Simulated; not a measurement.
InSi3H4F at 2 levels of theory: results, times and hardware

InSi3H4F has 9 atoms, and is taken here as neutral and with spin multiplicity 1. A run at the r²SCAN-D4/def2-SVP level (114 basis functions) needed 2.5 s, on 2 threads of an Intel Xeon Platinum 8259CL (Cascade Lake).

Neighbour distances: In–Si 3.09 Å, In–F 2.15 Å, Si–Si 2.22 to 2.30 Å, Si–H 1.48 to 1.53 Å. Single points, run with an electronic-structure code. Each run used 2 threads of an Intel Xeon Platinum 8259CL (Cascade Lake).

Method     Basis                     Energy (hartree)  HOMO–LUMO gap (eV)  Wall time  Notes
r²SCAN-D4  def2-SVP (114 functions)  −1160.42314       1.92                2.5 s      no search from other starts; core potential
HF         STO-3G (63 functions)     −6639.84205       –                   1.7 s

No cost ratio is given, since the runs differ in settings.

The r²SCAN-D4/def2-SVP run was launched with:
    dft run input.yaml --threads 2 --pin off --max-ram 4350MiB --events-out events.jsonl --progress --plain --runs-dir runs

Times are wall-clock times, each measured once on a shared host, where other jobs can slow it. The times of the program are those of a development build of December 2026. Unless noted, its times include a search for a lower state from other starts. Results belong to these settings; their convergence is not shown here.
